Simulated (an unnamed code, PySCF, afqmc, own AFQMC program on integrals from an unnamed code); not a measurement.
# The cost of calculations on CH3S

CH3S has 5 atoms, and is taken here as neutral and with spin multiplicity 2. A run at the CCSD(T)/def2-TZVPP level (115 basis functions) finished in 8.0 s in the unnamed code, on 1 thread of an Arm Neoverse V2.

Neighbour distances: C–S 1.71 Å, S–H 1.34 Å, C–H 1.08 Å. Single points, computed with the unnamed code.

| Method | Basis | Energy (hartree) | Correlation energy (hartree) | Wall time | Hardware | Notes |
| --- | --- | --- | --- | --- | --- | --- |
| PBE | cc-pVDZ (47 functions) | −437.80728 | – | 0.90 s | 1 thread, Intel Xeon at 2.6 GHz | unrestricted |
| r²SCAN | cc-pVDZ (47 functions) | −437.98822 | – | 1.8 s | 1 thread, Intel Xeon at 2.6 GHz | unrestricted |
| HF | cc-pVDZ (47 functions) | −437.09769 | – | 0.33 s | 1 thread, Intel Xeon at 2.6 GHz | unrestricted |
| B3LYP | cc-pVDZ (47 functions) | −438.05736 | – | 1.2 s | 1 thread, Intel Xeon at 2.6 GHz | unrestricted |
| HSE06 | cc-pVDZ (47 functions) | −437.84037 | – | 1.4 s | 1 thread, Intel Xeon at 2.6 GHz | unrestricted |
| ωB97M-V | cc-pVDZ (47 functions) | −437.98422 | – | 4.0 s | 1 thread, Intel Xeon at 2.6 GHz | unrestricted |
| B2PLYP | cc-pVDZ (47 functions) | −437.84760 | – | 1.4 s | 1 thread, Intel Xeon at 2.6 GHz | 6 frozen orbitals; unrestricted |
| MP2 | def2-QZVPP (217 functions) | −437.49324 | −0.35440 | 6.5 s | 1 thread, Arm Neoverse V2 | 6 frozen orbitals; unrestricted |
| RPA@PBE | cc-pVDZ (47 functions) | −437.53248 | −0.45286 | 1.2 s | 1 thread, Intel Xeon at 2.6 GHz | 6 frozen orbitals; unrestricted |
| CCSD(T) | cc-pVDZ (47 functions) | −437.39640 | −0.29871 | 1.3 s | 1 thread, Intel Xeon at 2.6 GHz | 6 frozen orbitals; unrestricted |
| CCSD(T) | def2-TZVPP (115 functions) | −437.50348 | −0.37817 | 8.0 s | 1 thread, Arm Neoverse V2 | 6 frozen orbitals; unrestricted |
| CCSDT | 6-31G* (40 functions) | −437.34165 | −0.27586 | 7.5 s | 1 thread, Intel Xeon at 2.6 GHz | 6 frozen orbitals; restricted open-shell |
| CCSDT(Q) | cc-pVDZ (47 functions) | −437.39774 | −0.30005 | 32 s | 1 thread, Intel Xeon at 2.6 GHz | 6 frozen orbitals; unrestricted |

No ratio to PBE/cc-pVDZ is drawn for the higher levels, because of different hardware or settings or searches for a lower state. CCSDT(Q)/cc-pVDZ lies 1.34 millihartree below CCSD(T)/cc-pVDZ.

The geometry is the same as above. Single point, computed with afqmc (an in-house AFQMC program). Settings: cc-pVDZ (47 functions); unrestricted; 13 correlated electrons; integrals made beforehand. AFQMC/HF (phaseless, with the HF trial state; statistical error 1.78 millihartree) result: energy −437.39961 hartree.

Neighbour distances at the start: C–S 1.72 Å, S–H 1.35 Å, C–H 1.04 to 1.16 Å. Geometry optimisations, run with the unnamed code. Settings: def2-SVP (47 functions); unrestricted.

| Method | Energy (hartree) | Dipole (D) | Wall time | Hardware |
| --- | --- | --- | --- | --- |
| r²SCAN | −437.83177 | 1.07 | 13 s | 1 thread, Arm Neoverse V2 |
| CAM-B3LYP-D4 | −437.86599 | 0.98 | 13 s | 1 thread, Intel Xeon at 2.7 GHz |

No ratio is drawn from the two times, since the runs differ in hardware and settings.

Another geometry was used too. Neighbour distances: C–S 1.62 Å, S–H 1.36 Å, C–H 1.10 Å. Single points, run with PySCF 2.14.0 (with in-house routines). Settings: ma-def2-TZVP (94 functions); unrestricted. Hardware for each run: 1 thread of an Arm Neoverse V1.

| Method | Energy (hartree) | Correlation energy (hartree) | Dipole (D) | Notes |
| --- | --- | --- | --- | --- |
| HF | −437.11639 | – | 1.11 | density fitting |
| M06-2X | −438.01661 | – | 0.92 | density fitting |
| MP2 | −437.43620 | −0.31975 | – | 6 frozen orbitals |
| CCSD(T) | −437.48611 | −0.36967 | – | 6 frozen orbitals |

No ratio to HF is drawn for M06-2X, MP2 or CCSD(T), since the runs differ in settings. MP2 gives 86 % of the correlation energy of CCSD(T).

The CCSD(T)/def2-TZVPP run was launched with `dft run in.yaml --threads 1 --pin off --events-out ev --progress --plain --max-ram 1843MiB`.

Each time is the wall time of a single run on a shared host, where other jobs can slow it. The unnamed code was a development build of December 2026, and later builds may differ in speed. Unless noted, its times include a search for a lower state from other starts. Results belong to these settings; their convergence is not shown here.
